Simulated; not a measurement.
# The cost of calculations on Be3Te

The system is a crystal of composition Be3Te. A relaxation of cell and atoms at the r²SCAN level (8 atoms, 6×6×2 k mesh) needed 77 s, on 1 thread of an Intel Xeon at 2.7 GHz. Every run below took under five minutes.

Starting cell: 8 atoms, space group P6_3/mmc, edges of 4.399, 4.399 and 7.685 Å, angles of 90°, 90° and 120°, 16.10 Å³ per atom. Relaxations of cell and atoms, computed with an electronic-structure code. Settings: a 6×6×2 k mesh; no spin polarisation.

| Method | Basis | Relaxed volume (Å³/atom) | Gap (eV) | Wall time | Hardware |
| --- | --- | --- | --- | --- | --- |
| PBE | PAW, 420 eV | 15.58 | none | 27 s | 1 thread, Arm Neoverse V2 |
| r²SCAN | PAW, 500 eV | 15.47 | none | 77 s | 1 thread, Intel Xeon at 2.7 GHz |

No cost ratio is given, since the runs differ in hardware and settings.

The r²SCAN run was launched with `dft run input.yaml --threads 1 --pin off --max-ram 2560MiB --backend cpu --events-out ev --progress --plain --runs-dir out`.

Times are wall-clock times, each measured once on a host shared with other jobs, which makes it rough. The times of the program are those of a development build of December 2026. Results belong to these settings; their convergence is not shown here.
